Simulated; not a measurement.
# CH4AuB: results and run times by method

CH4AuB has 7 atoms, and is taken here as neutral and with spin multiplicity 1. A run at the CCSD(T)/def2-TZVP level (126 basis functions) needed 90 s, on 1 thread of an AMD EPYC (Zen 3). Every run below took under five minutes.

Neighbour distances include: Au–C 2.24 Å, Au–B 2.15 Å, B–C 1.43 Å, Au–H 1.62 Å. Single point, computed with an electronic-structure code. Settings: def2-TZVP (126 functions); core potential. CCSD(T) (2 frozen orbitals) took 90 s on 1 thread of an AMD EPYC (Zen 3). Result: energy −200.37700 hartree, correlation energy −0.74505 hartree.

Another geometry was used too. Neighbour distances include: Au–C 2.15 Å, Au–B 2.13 Å, B–C 1.42 Å, Au–H 1.47 Å. Single point, computed with an electronic-structure code. Settings: def2-SVP (80 functions); no search from other starts; core potential. r²SCAN-D4 took 5.4 s on 1 thread of an AMD EPYC (Zen 3). Result: energy −201.00538 hartree.

The CCSD(T)/def2-TZVP run was launched with `dft run input.yaml --threads 1 --pin off --max-ram 2610MiB --events-out events.jsonl --progress --plain --runs-dir runs`.

Each time is the wall time of a single run on a shared host, where other jobs can slow it. The program was a development build of December 2026, and later builds may differ in speed. Unless noted, its times include a search for a lower state from other starts. Results belong to these settings; their convergence is not shown here.
